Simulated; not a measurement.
# AlSiH3SO at 6 levels of theory: results, times and hardware

AlSiH3SO (SMILES O1[SiH2][AlH][S]1) has 7 atoms, and is taken here as neutral and with spin multiplicity 1. A run at the CCSD(T)/def2-TZVPP level (199 basis functions) took 42 s, on 2 threads of an Arm Neoverse V2. Every run below took under a minute.

Neighbour distances include: Al–S 2.20 Å, Al–Si 2.42 Å, S–O 1.69 Å, Si–O 1.69 Å. Single points, run with an electronic-structure code. Settings: def2-TZVPP (199 functions). Each one ran with 2 threads of an Arm Neoverse V2.
- PBE-D4: 2.2 s; energy −1006.69398 hartree
- r²SCAN-D4: 4.4 s; energy −1007.10544 hartree
- B3LYP-D4: 2.9 s; energy −1007.29325 hartree
- PBE0-D4: 3.1 s; energy −1006.77143 hartree, HOMO–LUMO gap 4.79 eV
- ωB97M-V: 10 s; energy −1007.14023 hartree
- CCSD(T) (16 frozen orbitals): 42 s; energy −1005.73372 hartree, correlation energy −0.66357 hartree

With matching settings and hardware, r²SCAN-D4 took about 2.0 times as long as PBE-D4, ωB97M-V about 4.5 times and CCSD(T) about 19 times.

The CCSD(T) run was launched with `dft run in.yaml --threads 2 --pin off --events-out ev --progress --plain --max-ram 4352MiB`.

Times are wall-clock times, each measured once on a host shared with other jobs, which makes it rough. The times of the program are those of a development build of December 2026. Unless noted, its times include a search for a lower state from other starts. The results hold for the settings shown, and need not be converged.
